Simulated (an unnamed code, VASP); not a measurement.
# Ga8As7P at 2 levels of theory: results, times and hardware

The system is a periodic cell of composition Ga8As7P. A run at the r²SCAN level (64 atoms, 1×1×1 shifted k mesh) needed 9.2 s in the unnamed code, on one NVIDIA H100 GPU and 4 threads of an AMD EPYC 7R13 (Zen 3).

Cell: 64 atoms, space group P1, edges of 11.261 Å, angles of 90°, 22.31 Å³ per atom. Single point with forces, populations, fields on a grid and analysis of states, run with the unnamed code. Settings: plane waves to 500 eV with PAW; a 1×1×1 shifted k mesh; no spin polarisation; symmetry off. r²SCAN took 9.2 s on one NVIDIA H100 GPU and 4 threads of an AMD EPYC 7R13 (Zen 3). Result: gap 1.79 eV, largest force 0.035 eV/Å.

The cell is the same as above. Single point with forces and stress, run with VASP 6.6.1. Settings: plane waves to 500 eV with PAW (As, Ga_d, P); a 1×1×1 shifted k mesh; no spin polarisation; symmetry off; PBEsol. Result: gap 1.32 eV, pressure 0.1 GPa, largest force 0.036 eV/Å.

The r²SCAN run was launched with `dft run in.yaml --threads 4 --pin off --max-ram 42750MiB --runs-dir r --events-out ev --progress --plain --backend cuda --devices 0, --max-vram 37GiB`.

Times are wall-clock times, each measured once on a shared host, where other jobs can slow it. Other jobs may have used the GPU too. The times of the unnamed code are those of a development build of December 2026. Gaps are read on the k mesh, which can miss the band edges. The results hold for the settings shown, and need not be converged.
